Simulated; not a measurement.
How long does r²SCAN take for Y5Si3H?

The system is a crystal of composition Y5Si3H. A run at the r²SCAN level (18 atoms, 5×5×6 k mesh) finished in 45 s, on 1 thread of an AMD EPYC 9R45 (Zen 5). Every run below took under a minute.

Cell: 18 atoms, space group P6_3/mcm, edges of 8.475, 8.475 and 6.248 Å, angles of 90°, 90° and 120°, 21.59 Å³ per atom. Single points with forces and stress, run with an electronic-structure code. Settings: no spin polarisation.

Method  Basis        k mesh  Gap (eV)  Pressure (GPa)  Largest force (eV/Å)  Wall time  Hardware                         Notes
PBE     PAW, 420 eV  3×3×4   none      −0.1            0.022                 37 s       1 thread, Arm Neoverse N1
r²SCAN  PAW, 500 eV  5×5×6   none      0.0             0.092                 45 s       1 thread, AMD EPYC 9R45 (Zen 5)  also populations and field gradients

No cost ratio is given, since the runs differ in hardware and settings.

The r²SCAN run was launched with:
    dft run input.yaml --threads 1 --pin off --max-ram 2560MiB --backend cpu --events-out ev --progress --plain --runs-dir out

Times are wall-clock times, each measured once on a shared host, where other jobs can slow it. The times of the program are those of a development build of December 2026. Results belong to these settings; their convergence is not shown here.
